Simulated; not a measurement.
# Timings for C3H8AlGeN: r²SCAN, CCSD(T) and more

C3H8AlGeN (SMILES [CH3][Al]([C]#N)[CH2][GeH3]) has 14 atoms, and is taken here as neutral and with spin multiplicity 1. A run at the CCSD(T)/def2-SVP level (146 basis functions) took 62 s, on 2 threads of an Intel Xeon at 2.7 GHz. Every run below took under five minutes.

Neighbour distances include: Ge–C 1.98 Å, Al–C 1.94 to 1.96 Å, C–N 1.16 Å, Ge–H 1.54 to 1.55 Å. Single points, computed with an electronic-structure code. Each run used 2 threads of an Intel Xeon at 2.7 GHz.

| Method | Basis | Energy (hartree) | Correlation energy (hartree) | Wall time | Notes |
| --- | --- | --- | --- | --- | --- |
| MP2 | def2-TZVPP (326 functions) | −2491.11971 | −1.02616 | 25 s | 18 frozen orbitals |
| CCSD(T) | def2-SVP (146 functions) | −2490.48777 | −0.93985 | 62 s | 18 frozen orbitals |

No ratio is drawn from the two times, since the runs differ in settings.

Another geometry was used too. Neighbour distances include: Ge–C 1.97 Å, Al–C 1.98 to 1.99 Å, C–N 1.15 Å, Ge–H 1.50 Å. Single point, computed with an electronic-structure code. Settings: def2-SVP (146 functions); no search from other starts. r²SCAN-D4 took 3.3 s on 2 threads of an Intel Xeon at 2.7 GHz. Result: energy −2492.71594 hartree, HOMO–LUMO gap 4.92 eV.

The CCSD(T)/def2-SVP run was launched with `dft run input.yaml --threads 2 --pin off --max-ram 5220MiB --events-out events.jsonl --progress --plain --runs-dir runs`.

Each time is the wall time of a single run on a host shared with other jobs, which makes it rough. The times of the program are those of a development build of December 2026. Unless noted, its times include a search for a lower state from other starts. The results hold for the settings shown, and need not be converged.
